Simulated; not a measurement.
C2H3BO at 6 levels of theory: results, times and hardware

C2H3BO has 7 atoms, and is taken here as neutral and with spin multiplicity 1. A run at the CCSD(T)/def2-TZVPP level (166 basis functions) took 50 s, on 2 threads of an Intel Xeon at 2.5 GHz. Every run below took under a minute.

Neighbour distances: C–O 1.45 to 1.50 Å, B–O 1.84 Å, B–C 1.39 to 1.55 Å, C–H 1.07 to 1.09 Å. Single points, computed with an electronic-structure code. Settings: def2-TZVPP (166 functions). Hardware for each run: 2 threads of an Intel Xeon at 2.5 GHz.

Method     Energy (hartree)  Correlation energy (hartree)  HOMO–LUMO gap (eV)  Wall time  Notes
PBE-D4     −177.77434        –                             –                   3.5 s
r²SCAN-D4  −177.88550        –                             –                   5.5 s
B3LYP-D4   −177.99770        –                             –                   4.5 s
PBE0-D4    −177.77611        –                             3.75                4.5 s
ωB97M-V    −177.91841        –                             –                   14 s
CCSD(T)    −177.61640        −0.71320                      –                   50 s       4 frozen orbitals

At the same numerical settings on the same kind of machine, r²SCAN-D4 took about 1.6 times as long as PBE-D4, ωB97M-V about 3.9 times and CCSD(T) about 14 times.

The CCSD(T) run was launched with:
    dft run in.yaml --threads 2 --pin off --events-out ev --progress --plain --max-ram 4352MiB

Each time is the wall time of a single run on a shared host, where other jobs can slow it. The times of the program are those of a development build of December 2026. Unless noted, its times include a search for a lower state from other starts. The results hold for the settings shown, and need not be converged.
